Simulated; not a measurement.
# Timings for C4H5BN2O: r²SCAN, CCSD(T) and more

C4H5BN2O (SMILES Bc1[nH]cnc1C=O) has 13 atoms, and is taken here as neutral and with spin multiplicity 1. A run at the CCSD(T)/def2-SVP level (137 basis functions) finished in 17 s, on 2 threads of an Intel Xeon 6975P-C (Granite Rapids). Every run below took under a minute.

Neighbour distances include: C–O 1.20 Å, C–N 1.32 to 1.38 Å, C–C 1.41 to 1.48 Å, B–C 1.53 Å. Single points, computed with an electronic-structure code. Hardware for each run: 2 threads of an Intel Xeon 6975P-C (Granite Rapids).

| Method | Basis | Energy (hartree) | Correlation energy (hartree) | Wall time | Notes |
| --- | --- | --- | --- | --- | --- |
| MP2 | def2-TZVPP (318 functions) | −364.29382 | −1.34627 | 9.9 s | 8 frozen orbitals |
| CCSD(T) | def2-SVP (137 functions) | −363.71624 | −1.18049 | 17 s | 8 frozen orbitals |

No ratio is drawn from the two times, since the runs differ in settings.

Another geometry was used too. Neighbour distances include: C–O 1.20 Å, C–N 1.30 to 1.37 Å, C–C 1.40 to 1.46 Å, B–C 1.53 Å. Single point, run with an electronic-structure code. Settings: def2-SVP (137 functions); no search from other starts. r²SCAN-D4 took 1.7 s on 2 threads of an Intel Xeon 6975P-C (Granite Rapids). Result: energy −364.51803 hartree, HOMO–LUMO gap 2.70 eV.

The CCSD(T)/def2-SVP run was launched with `dft run input.yaml --threads 2 --pin off --max-ram 5220MiB --events-out events.jsonl --progress --plain --runs-dir runs`.

Times are wall-clock times, each measured once on a shared host, where other jobs can slow it. The program was a development build of December 2026, and later builds may differ in speed. Unless noted, its times include a search for a lower state from other starts. The results hold for the settings shown, and need not be converged.
